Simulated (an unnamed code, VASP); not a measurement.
# How long does HSE06 take for MgSnP2?

The system is a crystal of composition MgSnP2. A run at the HSE06 level (8 atoms, 4×2×4 k mesh) finished in 2.3 min in the unnamed code, on one NVIDIA H100 GPU and 2 threads of an AMD EPYC 7R13 (Zen 3).

Cell: 8 atoms, space group Pmn2_1, edges of 4.144, 8.334 and 5.832 Å, angles of 90°, 25.17 Å³ per atom. Single points with forces, stress and bands on a path, computed with the unnamed code. Settings: no spin polarisation.
- PBE (plane waves to 420 eV with PAW; 6×4×4 mesh; also fields on a grid): 30 s on 2 threads of an AMD EPYC 7R13 (Zen 3); gap 0.45 eV, pressure 1.4 GPa, largest force 0.185 eV/Å
- r²SCAN (plane waves to 500 eV with PAW; 6×4×4 mesh): 25 s on 2 threads of an AMD EPYC 7R13 (Zen 3); gap 0.79 eV, pressure 0.0 GPa, largest force 0.003 eV/Å
- HSE06 (plane waves to 420 eV with PAW; 4×2×4 mesh): 2.3 min on one NVIDIA H100 GPU and 2 threads of an AMD EPYC 7R13 (Zen 3); gap 1.18 eV, pressure −0.2 GPa, largest force 0.112 eV/Å
- PBE0 (plane waves to 420 eV with PAW; 4×2×4 mesh): 56 s on one NVIDIA H100 GPU and 2 threads of an AMD EPYC 7R13 (Zen 3); gap 1.83 eV, pressure −0.4 GPa, largest force 0.133 eV/Å

No ratio to PBE is drawn for r²SCAN, HSE06 or PBE0, since the runs differ in hardware or settings.

Starting cell: 8 atoms, space group Pmn2_1, edges of 4.183, 8.385 and 5.874 Å, angles of 90°, 25.75 Å³ per atom. Relaxation of cell and atoms, computed with VASP 6.6.1. Settings: plane waves to 660 eV with PAW (Mg, P, Sn_d); a 6×4×4 k mesh; no spin polarisation. r²SCAN result: relaxed volume 25.11 Å³/atom, gap 0.79 eV.

r²SCAN includes a first relaxation with PBE.

Each step of the r²SCAN (VASP) run was launched with `mpirun -np 1 vasp_std > vasp.out`.

Each time is the wall time of a single run on a shared host, where other jobs can slow it. Other jobs may have used the GPU too. The times of the unnamed code are those of a development build of December 2026. Gaps are read on the k mesh, which can miss the band edges. The results hold for the settings shown, and need not be converged.
